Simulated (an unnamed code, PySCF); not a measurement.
C2H7PSi2: results and run times by method

C2H7PSi2 (SMILES [SiH3]C#C[SiH2]P) has 12 atoms, and is taken here as neutral and with spin multiplicity 1.

Neighbour distances include: Si–P 2.25 Å, Si–C 1.85 Å, C–C 1.21 Å, P–H 1.38 Å. Single points with forces, computed with PySCF 2.14.0. Each one ran with 1 thread of an Intel Xeon at 2.5 GHz (Skylake/Cascade Lake).

Method  Basis                     Energy (hartree)  HOMO–LUMO gap (eV)  Dipole (D)  Wall time  Notes
TPSS    pcseg-1 (117 functions)   −1000.75210       4.99                1.10        3.0 min
HF      def2-SVP (117 functions)  −998.02617        12.77               1.09        29 s
B3LYP   6-31G* (101 functions)    −1000.71116       6.37                1.14        95 s       Cartesian functions
PBE0    def2-SVP (117 functions)  −999.87719        6.76                1.03        94 s

On like hardware and at like settings, PBE0/def2-SVP took about 3.3 times as long as HF/def2-SVP. No ratio to HF/def2-SVP is drawn for B3LYP/6-31G*, since the runs differ in settings.

Another geometry was used too. Neighbour distances include: Si–P 2.28 Å, Si–C 1.84 Å, C–C 1.23 Å, P–H 1.43 Å. Single points, computed with the unnamed code. Each run used 2 threads of an Intel Xeon at 2.7 GHz.

Method   Basis                       Energy (hartree)  Correlation energy (hartree)  Notes
MP2      def2-TZVPP (286 functions)  −999.14226        −0.70226                      17 frozen orbitals
CCSD(T)  def2-SVP (117 functions)    −998.68423        −0.65794                      17 frozen orbitals

The CCSD(T)/def2-SVP run was launched with:
    dft run input.yaml --threads 2 --pin off --max-ram 4350MiB --events-out events.jsonl --progress --plain --runs-dir runs

Each time is the wall time of a single run on a shared host, where other jobs can slow it. The unnamed code was a development build of December 2026. Results belong to these settings; their convergence is not shown here.
